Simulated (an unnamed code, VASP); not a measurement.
# The cost of calculations on Th2CoSi3

The system is a crystal of composition Th2CoSi3. A relaxation at fixed volume at the r²SCAN level (6 atoms, 6×6×4 k mesh) took 50 s in the unnamed code, on 8 threads of an Arm Neoverse V1, building on an earlier run.

Starting cell: 6 atoms, space group P-6m2, edges of 4.091, 4.091 and 8.170 Å, angles of 90°, 90° and 120°, 19.74 Å³ per atom. Relaxation at fixed volume, computed with the unnamed code. Further output: populations. Settings: plane waves to 500 eV with PAW; a 6×6×4 k mesh; spin-polarised; started from an earlier run. r²SCAN took 50 s on 8 threads of an Arm Neoverse V1. Result: no gap, net moment 0.82 μB.

The cell is the same as at the start above. Single point with forces, stress, populations and fields on a grid, computed with VASP 6.6.1. Settings: plane waves to 600 eV with PAW (Co, Si, Th); a 6×6×4 k mesh; spin-polarised; PBE+U (U = 1 eV on Th). Result: no gap, pressure 0.5 GPa, largest force 0.094 eV/Å, net moment 0.32 μB.

The r²SCAN run was launched with `dft run input.yaml --threads 8 --pin off --max-ram 12288MiB --backend cpu --events-out ev --progress --plain --runs-dir out`.

Times are wall-clock times, each measured once on a host shared with other jobs, which makes it rough. The unnamed code was a development build of December 2026, and later builds may differ in speed. With spin, its times can include a search for a lower state. The results hold for the settings shown, and need not be converged.
